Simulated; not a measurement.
C4H4ClNO: results and run times by method

C4H4ClNO (SMILES Cc1coc(Cl)n1) has 11 atoms, and is taken here as neutral and with spin multiplicity 1. A run at the CCSD(T)/def2-SVP level (122 basis functions) needed 36 s, on 2 threads of an Intel Xeon at 2.5 GHz (Skylake/Cascade Lake). Every run below took under a minute.

Neighbour distances include: C–Cl 1.71 Å, C–O 1.36 to 1.38 Å, C–N 1.30 to 1.40 Å, C–C 1.37 to 1.49 Å. Single points, computed with an electronic-structure code. Hardware for each run: 2 threads of an Intel Xeon at 2.5 GHz (Skylake/Cascade Lake).

Method   Basis                       Energy (hartree)  Correlation energy (hartree)  Wall time  Notes
MP2      def2-TZVPP (284 functions)  −743.96219        −1.25936                      26 s       11 frozen orbitals
CCSD(T)  def2-SVP (122 functions)    −743.30403        −1.08550                      36 s       11 frozen orbitals

No cost ratio is given, since the runs differ in settings.

Another geometry was used too. Neighbour distances include: C–Cl 1.68 Å, C–O 1.34 to 1.36 Å, C–N 1.29 to 1.38 Å, C–C 1.36 to 1.48 Å. Single point, computed with an electronic-structure code. Settings: def2-SVP (122 functions); no search from other starts. r²SCAN-D4 took 1.9 s on 2 threads of an Intel Xeon at 2.7 GHz. Result: energy −744.45062 hartree.

The CCSD(T)/def2-SVP run was launched with:
    dft run input.yaml --threads 2 --pin off --max-ram 5220MiB --events-out events.jsonl --progress --plain --runs-dir runs

Each time is the wall time of a single run on a shared host, where other jobs can slow it. The program was a development build of December 2026, and later builds may differ in speed. Unless noted, its times include a search for a lower state from other starts. Results belong to these settings; their convergence is not shown here.
